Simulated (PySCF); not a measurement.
# What X3LYP and PBE0 cost for C5H10P

C5H10P (SMILES C[PH+]1C=CCC1) has 16 atoms, and is taken here with a charge of +1 and with spin multiplicity 1. An NMR calculation at the PBE0/pcSseg-1 level (159 basis functions) took 12 s in PySCF, on 1 thread of an AMD EPYC 9R45 (Zen 5). Every run below took under a minute.

Neighbour distances: C–P 1.78 to 1.82 Å, C–C 1.34 to 1.55 Å, P–H 1.38 Å, C–H 1.08 to 1.09 Å. NMR calculations, run with PySCF 2.14.0 (with in-house routines). Settings: density fitting. Each run used 1 thread of an AMD EPYC 9R45 (Zen 5).
- PBE0 (pcSseg-1, 159 functions; also field gradients): 12 s; mean C shielding 114.7 ppm, mean H shielding 27.65 ppm, HOMO–LUMO gap 7.39 eV
- X3LYP (3-21G, 78 functions): 3.6 s; mean C shielding 144.6 ppm, mean H shielding 29.33 ppm, HOMO–LUMO gap 7.39 eV

No cost ratio is given, since the runs differ in settings.

Times are wall-clock times, each measured once on a host shared with other jobs, which makes it rough. The results hold for the settings shown, and need not be converged.
